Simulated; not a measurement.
# LiCa31S32: results and run times by method

The system is a supercell of composition LiCa31S32 with a charge of +1 per cell. A run at the HSE06 level (64 atoms, 1×1×1 shifted k mesh) finished in 38 s, on one NVIDIA GB200 GPU and 8 threads of an Arm Neoverse V2.

Cell: 64 atoms, edges of 11.266 Å, angles of 90°, 22.34 Å³ per atom. Single point with forces, populations and analysis of states, computed with an electronic-structure code. Settings: plane waves to 420 eV with PAW; a 1×1×1 shifted k mesh; spin-polarised; symmetry off. HSE06 took 38 s on one NVIDIA GB200 GPU and 8 threads of an Arm Neoverse V2. Result: largest force 0.089 eV/Å.

At one k point in this cell, the results of HSE06 may be off.

Starting cell: 64 atoms, edges of 11.266 Å, angles of 90°, 22.34 Å³ per atom. Its atoms' positions may differ from those above. Relaxation of the atoms, run with an electronic-structure code. Further output: populations. Settings: plane waves to 420 eV with PAW; a 1×1×1 shifted k mesh; spin-polarised; symmetry off. PBEsol took 5.3 s on one NVIDIA GB200 GPU and 8 threads of an Arm Neoverse V2. Result: gap 0.07 eV, net moment 1.88 μB.

The HSE06 run was launched with `dft run in.yaml --threads 8 --pin off --max-ram 118750MiB --runs-dir r --events-out ev --progress --plain --backend cuda --devices 0, --max-vram 170GiB`.

Each time is the wall time of a single run on a shared host, where other jobs can slow it. Other jobs may have used the GPU too. The program was a development build of December 2026, and later builds may differ in speed. With spin, its times can include a search for a lower state. Gaps lie between the cell's highest filled and lowest empty level on the k mesh. The results hold for the settings shown, and need not be converged.
